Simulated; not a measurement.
# How long does PBE0 take for C12H10I?

C12H10I (SMILES c1ccc([I+]c2ccccc2)cc1) has 23 atoms, and is taken here with a charge of +1 and with spin multiplicity 3, which need not be its ground state. A run at the PBE0-D4/def2-SVP level (244 basis functions) took 24 s, on 4 threads of an Intel Xeon 6975P-C (Granite Rapids).

Neighbour distances: C–I 2.15 Å, C–C 1.40 to 1.41 Å, C–H 1.10 Å. Single points, computed with an electronic-structure code. Settings: def2-SVP (244 functions); unrestricted; no search from other starts; core potential. Hardware for each run: 4 threads of an Intel Xeon 6975P-C (Granite Rapids).
- PBE-D4 (started from an earlier run): 10 s; energy −759.65015 hartree
- PBE0-D4: 24 s; energy −759.69988 hartree

No ratio is drawn from the two times, since the runs differ in settings.

The PBE0-D4 run was launched with `dft run in.yaml --threads 4 --pin off --events-out ev --progress --plain --max-ram 6963MiB`.

Each time is the wall time of a single run on a shared host, where other jobs can slow it. The program was a development build of December 2026, and later builds may differ in speed. The results hold for the settings shown, and need not be converged.
